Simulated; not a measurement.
# ZnSiPH2: results and run times by method

ZnSiPH2 (SMILES [SiH2]=[P][Zn]) has 5 atoms, and is taken here as neutral and with spin multiplicity 2. A run at the CCSD(T)/def2-SVP level (77 basis functions) finished in 20 s, on 1 thread of an Arm Neoverse V1. Every run below took under a minute.

Neighbour distances: Zn–P 2.38 Å, Si–P 2.06 Å, Si–H 1.49 to 1.50 Å. Single points, run with an electronic-structure code. Settings: unrestricted. Hardware for each run: 1 thread of an Arm Neoverse V1.

| Method | Basis | Energy (hartree) | Correlation energy (hartree) | Dipole (D) | Wall time | Notes |
| --- | --- | --- | --- | --- | --- | --- |
| PBE0 | def2-TZVPD (155 functions) | −2410.91829 | – | 1.42 | 17 s | also forces |
| MP2 | def2-TZVPP (176 functions) | −2409.69117 | −1.06992 | – | 20 s | 15 frozen orbitals |
| CCSD(T) | def2-SVP (77 functions) | −2408.73861 | −0.58488 | – | 20 s | 15 frozen orbitals |

No ratio to PBE0/def2-TZVPD is drawn for MP2/def2-TZVPP or CCSD(T)/def2-SVP, since the runs differ in settings. ⟨S²⟩ of the unrestricted determinant reaches 1.04, against 0.75 for a pure spin state.

Another geometry was used too. Neighbour distances: Zn–P 2.58 Å, Si–P 2.07 Å, Si–H 1.46 to 1.47 Å. Single point, run with an electronic-structure code. Settings: def2-SVP (77 functions); unrestricted; no search from other starts. r²SCAN-D4 took 6.0 s on 1 thread of an Arm Neoverse V1. Result: energy −2410.86563 hartree.

The CCSD(T)/def2-SVP run was launched with `dft run input.yaml --threads 1 --pin off --max-ram 2610MiB --events-out events.jsonl --progress --plain --runs-dir runs`.

Times are wall-clock times, each measured once on a host shared with other jobs, which makes it rough. The times of the program are those of a development build of December 2026. Unless noted, its times include a search for a lower state from other starts. Results belong to these settings; their convergence is not shown here.
